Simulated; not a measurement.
# Timings for C2H6OZn: PBE, PBE0 and more

C2H6OZn has 10 atoms, and is taken here as neutral and with spin multiplicity 3, which need not be its ground state. A run at the PBE0-D4/def2-TZVP level (177 basis functions) finished in 17 s, on 4 threads of an Intel Xeon at 2.7 GHz. Every run below took under a minute.

Neighbour distances: Zn–O 1.79 Å, Zn–C 1.93 Å, C–O 1.40 Å, C–H 1.11 to 1.12 Å. Single points, run with an electronic-structure code. Settings: def2-TZVP (177 functions); unrestricted; no search from other starts. Each run used 4 threads of an Intel Xeon at 2.7 GHz.
- PBE-D4 (started from an earlier run): 4.8 s; energy −1933.86475 hartree
- r²SCAN-D4 (started from an earlier run): 14 s; energy −1934.21498 hartree
- PBE0-D4: 17 s; energy −1933.88306 hartree

No ratio to PBE-D4 is drawn for r²SCAN-D4 or PBE0-D4, because of different settings or a start from an earlier run.

The PBE0-D4 run was launched with `dft run in.yaml --threads 4 --pin off --events-out ev --progress --plain --max-ram 3916MiB`.

Each time is the wall time of a single run on a host shared with other jobs, which makes it rough. The times of the program are those of a development build of December 2026. The results hold for the settings shown, and need not be converged.
